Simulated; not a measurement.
# What PBE and B2PLYP cost for HgO2

HgO2 has 3 atoms, and is taken here as neutral and with spin multiplicity 1. A geometry optimisation at the B2PLYP/def2-TZVPP level (121 basis functions) finished in 54 s, on 2 threads of an Intel Xeon Platinum 8259CL (Cascade Lake). Every run below took under five minutes.

Neighbour distances at the start: O–O 1.19 Å. No bond of normal length joins O2 and Hg, which come within 3.76 Å. Geometry optimisations, run with an electronic-structure code. Settings: def2-TZVPP (121 functions); core potential. Each run used 2 threads of an Intel Xeon Platinum 8259CL (Cascade Lake).

| Method | Energy (hartree) | Dipole (D) | Wall time | Notes |
| --- | --- | --- | --- | --- |
| PBE-D4 | −303.74708 | 0.22 | 37 s |  |
| r²SCAN-D4 | −303.83826 | 0.24 | 59 s |  |
| B3LYP-D4 | −303.90951 | 0.18 | 35 s |  |
| B2PLYP | −303.63212 | – | 54 s | 2 frozen orbitals |

No ratio to PBE-D4 is drawn for r²SCAN-D4, B3LYP-D4 or B2PLYP, because of possibly different numbers of steps.

The B2PLYP run was launched with `dft run input.yaml --threads 2 --pin off --max-ram 5120MiB --backend cpu --events-out ev --progress --plain --runs-dir out`.

Each time is the wall time of a single run on a shared host, where other jobs can slow it. The program was a development build of December 2026, and later builds may differ in speed. Unless noted, its times include a search for a lower state from other starts. The results hold for the settings shown, and need not be converged.
